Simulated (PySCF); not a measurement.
# C4H5ClSeSi at 2 levels of theory: results, times and hardware

C4H5ClSeSi (SMILES [SiH3]c1cc(Cl)c[se]1) has 12 atoms, and is taken here as neutral and with spin multiplicity 1. A run at the B3LYP/def2-SVP level (149 basis functions) needed 15 s in PySCF, on 1 thread of an Intel Xeon Platinum 8259CL (Cascade Lake). Every run below took under a minute.

Neighbour distances include: C–Se 1.85 to 1.88 Å, C–Cl 1.72 Å, Si–C 1.88 Å, C–C 1.36 to 1.42 Å. Single point, run with PySCF 2.14.0 (with in-house routines). Settings: def2-SVP (149 functions); density fitting; continuum solvent, chloroform. B3LYP took 15 s on 1 thread of an Intel Xeon Platinum 8259CL (Cascade Lake). Result: energy −3306.07942 hartree, HOMO–LUMO gap 5.35 eV, dipole 1.32 D.

The geometry is the same as above. NMR calculation, computed with PySCF 2.14.0 (with in-house routines). Settings: pcSseg-1 (182 functions); density fitting; continuum solvent, chloroform. KT3 took 26 s on 1 thread of an Intel Xeon Platinum 8259CL (Cascade Lake). Result: mean C shielding 54.8 ppm, mean H shielding 26.04 ppm, HOMO–LUMO gap 3.96 eV.

Each time is the wall time of a single run on a host shared with other jobs, which makes it rough. The results hold for the settings shown, and need not be converged.
